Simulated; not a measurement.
How long does CCSD(T) take for C2HS?

C2HS has 4 atoms, and is taken here with a charge of −1 and with spin multiplicity 1. A run at the CCSD(T)/def2-TZVPPD level (142 basis functions) finished in 4.5 s, on 2 threads of an Arm Neoverse V2.

Neighbour distances: C–S 1.69 Å, C–C 1.24 Å, S–H 1.35 Å. Single points, computed with an electronic-structure code. Settings: def2-TZVPPD (142 functions). Each run used 2 threads of an Arm Neoverse V2.

Method     Energy (hartree)  Correlation energy (hartree)  HOMO–LUMO gap (eV)  Wall time  Notes
PBE-D4     −474.70040        –                             –                   1.1 s
r²SCAN-D4  −474.89046        –                             –                   2.0 s
B3LYP-D4   −474.99238        –                             –                   1.4 s
PBE0-D4    −474.72972        –                             3.96                1.4 s
ωB97M-V    −474.91807        –                             –                   4.2 s
CCSD(T)    −474.32345        −0.53469                      –                   4.5 s      7 frozen orbitals

On like hardware and at like settings, r²SCAN-D4 took about 1.8 times as long as PBE-D4, ωB97M-V about 3.7 times and CCSD(T) about 3.9 times.

The CCSD(T) run was launched with:
    dft run in.yaml --threads 2 --pin off --events-out ev --progress --plain --max-ram 4352MiB

Times are wall-clock times, each measured once on a host shared with other jobs, which makes it rough. The program was a development build of December 2026, and later builds may differ in speed. Unless noted, its times include a search for a lower state from other starts. Results belong to these settings; their convergence is not shown here.
